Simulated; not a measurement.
# How long does HSE06 take for InGa15N15?

The system is a supercell of composition InGa15N15 with a charge of +3 per cell. A run at the HSE06 level (31 atoms, 1×1×1 shifted k mesh) needed 11 s, on one NVIDIA H100 GPU and 2 threads of an AMD EPYC 7R13 (Zen 3). Every run below took under a minute.

Cell: 31 atoms, edges of 6.437, 6.437 and 10.487 Å, angles of 90°, 90° and 120°, 12.14 Å³ per atom. Single points with forces, run with an electronic-structure code. Settings: no spin polarisation. Hardware for each run: one NVIDIA H100 GPU and 2 threads of an AMD EPYC 7R13 (Zen 3).
- LDA (plane waves to 420 eV with PAW (an earlier set); 1×1×1 shifted mesh): 3.3 s; gap 1.12 eV, largest force 0.478 eV/Å
- PBE (plane waves to 420 eV with PAW (an earlier set); 2×2×2 shifted mesh): 2.8 s; gap 0.27 eV, largest force 0.463 eV/Å
- r²SCAN (plane waves to 500 eV with PAW (an earlier set); 1×1×1 shifted mesh): 3.1 s; gap 1.35 eV, largest force 0.221 eV/Å
- HSE06 (plane waves to 420 eV with PAW (an earlier set); 1×1×1 shifted mesh): 11 s; gap 2.06 eV, largest force 0.520 eV/Å

No ratio to PBE is drawn for r²SCAN or HSE06, since the runs differ in settings. From LDA to HSE06 the gap goes from 1.12 to 2.06 eV. At one k point in this cell, the results of HSE06 may be off.

Times are wall-clock times, each measured once on a host shared with other jobs, which makes it rough. Other jobs may have used the GPU too. The program was a development build of December 2026, and later builds may differ in speed. Gaps lie between the cell's highest filled and lowest empty level on the k mesh. The 1×1×1 mesh is coarse, and a denser one would cost more. The results hold for the settings shown, and need not be converged.
